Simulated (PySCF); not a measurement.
# Timings for C4H3S3: KT2 and PBE0

C4H3S3 (SMILES [S-]c1sccc1S) has 10 atoms, and is taken here with a charge of −1 and with spin multiplicity 1. An NMR calculation at the PBE0/pcSseg-1 level (155 basis functions) finished in 31 s in PySCF, on 1 thread of an Intel Xeon Platinum 8259CL (Cascade Lake). Every run below took under five minutes.

Neighbour distances: C–S 1.69 to 1.77 Å, C–C 1.36 to 1.41 Å, S–H 1.36 Å, C–H 1.07 to 1.08 Å. NMR calculations with field gradients and a triplet excitation, run with PySCF 2.14.0 (with in-house routines). Settings: density fitting. Hardware for each run: 1 thread of an Intel Xeon Platinum 8259CL (Cascade Lake).
- KT2 (aug-pcSseg-1, 230 functions): 83 s; mean C shielding 65.2 ppm, mean H shielding 24.39 ppm, HOMO–LUMO gap 2.28 eV
- PBE0 (pcSseg-1, 155 functions): 31 s; mean C shielding 56.6 ppm, mean H shielding 24.81 ppm, HOMO–LUMO gap 4.52 eV

No ratio is drawn from the two times, since the runs differ in settings.

Times are wall-clock times, each measured once on a host shared with other jobs, which makes it rough. The results hold for the settings shown, and need not be converged.
